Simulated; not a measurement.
# The cost of calculations on CH5NSZn

CH5NSZn (SMILES C=[NH+][ZnH-][SH]) has 9 atoms, and is taken here as neutral and with spin multiplicity 1. A run at the r²SCAN-D4/def2-SVP level (102 basis functions) needed 1.5 s, on 2 threads of an Arm Neoverse V2. Every run below took under ten seconds.

Neighbour distances include: Zn–S 2.26 Å, Zn–N 2.24 Å, C–N 1.26 Å, Zn–H 1.50 Å. Single points, run with an electronic-structure code. Each one ran with 2 threads of an Arm Neoverse V2.
- r²SCAN-D4 (def2-SVP, 102 functions; no search from other starts): 1.5 s; energy −2272.90517 hartree
- HF (STO-3G, 42 functions): 1.2 s; energy −2244.36830 hartree

No cost ratio is given, since the runs differ in settings.

The r²SCAN-D4/def2-SVP run was launched with `dft run input.yaml --threads 2 --pin off --max-ram 4350MiB --events-out events.jsonl --progress --plain --runs-dir runs`.

Each time is the wall time of a single run on a shared host, where other jobs can slow it. The times of the program are those of a development build of December 2026. Unless noted, its times include a search for a lower state from other starts. The results hold for the settings shown, and need not be converged.
